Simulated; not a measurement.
# What PBE and HSE06 cost for Li7Nb9O24

The system is a supercell of composition Li7Nb9O24 with a charge of +1 per cell. A run at the HSE06 level (40 atoms, 1×1×1 shifted k mesh) finished in 1.9 min, on 8 threads of an Arm Neoverse V2, building on an earlier run.

Cell: 40 atoms, edges of 5.550, 11.101 and 11.101 Å, angles of 55.7°, 10.90 Å³ per atom. Single points with forces, computed with an electronic-structure code. Settings: a 1×1×1 shifted k mesh; spin-polarised; total moment held. Hardware for each run: 8 threads of an Arm Neoverse V2.
- PBE (plane waves to 550 eV with PAW (an earlier set)): 9.2 s; gap 0.29 eV, largest force 0.023 eV/Å, net moment 1.00 μB
- r²SCAN (plane waves to 500 eV with PAW (an earlier set)): 18 s; gap 0.44 eV, largest force 0.266 eV/Å, net moment 1.00 μB
- HSE06 (plane waves to 420 eV with PAW (an earlier set); started from an earlier run; also populations, field gradients and analysis of states): 1.9 min; gap 1.08 eV, largest force 0.814 eV/Å, net moment 1.00 μB

No ratio to PBE is drawn for r²SCAN or HSE06, since the runs differ in settings. At one k point in this cell, the results of HSE06 may be off.

The HSE06 run was launched with `dft run input.yaml --threads 8 --pin off --max-ram 18841MiB --backend cpu --events-out ev --progress --plain --runs-dir out`.

Each time is the wall time of a single run on a host shared with other jobs, which makes it rough. The times of the program are those of a development build of December 2026. With spin, its times can include a search for a lower state. Gaps lie between the cell's highest filled and lowest empty level on the k mesh. The 1×1×1 mesh is coarse, and a denser one would cost more. The results hold for the settings shown, and need not be converged.
